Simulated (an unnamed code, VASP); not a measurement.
# What r²SCAN cost for Mg2HfSe4

The system is a crystal of composition Mg2HfSe4. A relaxation of cell and atoms at the r²SCAN+rVV10 level (7 atoms, 6×6×6 k mesh) needed 95 s in the unnamed code, on 4 threads of an Arm Neoverse V1.

Starting cell: 7 atoms, space group R-3m, edges of 12.885 Å, angles of 18.2°, 26.12 Å³ per atom. Relaxation of cell and atoms, computed with the unnamed code. Settings: plane waves to 500 eV with PAW; a 6×6×6 k mesh; no spin polarisation. r²SCAN+rVV10 took 95 s on 4 threads of an Arm Neoverse V1. Result: relaxed volume 26.19 Å³/atom, gap 1.24 eV.

The cell is the same as at the start above. Single point with forces and stress, run with VASP 6.6.1. Settings: plane waves to 520 eV with PAW (Hf_pv, Mg, Se); a 6×6×6 k mesh; no spin polarisation. PBEsol result: gap 0.94 eV, pressure −0.1 GPa, largest force 0.039 eV/Å.

The r²SCAN+rVV10 run was launched with `dft run input.yaml --threads 4 --pin off --max-ram 4608MiB --backend cpu --events-out ev --progress --plain --runs-dir out`.

Times are wall-clock times, each measured once on a shared host, where other jobs can slow it. The unnamed code was a development build of December 2026, and later builds may differ in speed. Gaps are read on the k mesh, which can miss the band edges. Results belong to these settings; their convergence is not shown here.
